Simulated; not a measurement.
# Timings for GeSiPH6: HF and r²SCAN

GeSiPH6 (SMILES [SiH2]=[GeH][PH3+]) has 9 atoms, and is taken here with a charge of +1 and with spin multiplicity 1. A run at the r²SCAN-D4/def2-SVP level (98 basis functions) needed 1.9 s, on 2 threads of an Arm Neoverse V1. Every run below took under ten seconds.

Neighbour distances include: Ge–P 2.46 Å, Ge–Si 2.47 Å, Ge–H 1.61 Å, P–H 1.38 Å. Single points, run with an electronic-structure code. Each run used 2 threads of an Arm Neoverse V1.

| Method | Basis | Energy (hartree) | Wall time | Notes |
| --- | --- | --- | --- | --- |
| r²SCAN-D4 | def2-SVP (98 functions) | −2710.61024 | 1.9 s | no search from other starts |
| HF | STO-3G (42 functions) | −2677.53847 | 0.18 s |  |

No ratio is drawn from the two times, since the runs differ in settings.

The r²SCAN-D4/def2-SVP run was launched with `dft run input.yaml --threads 2 --pin off --max-ram 4350MiB --events-out events.jsonl --progress --plain --runs-dir runs`.

Times are wall-clock times, each measured once on a shared host, where other jobs can slow it. The times of the program are those of a development build of December 2026. Unless noted, its times include a search for a lower state from other starts. The results hold for the settings shown, and need not be converged.
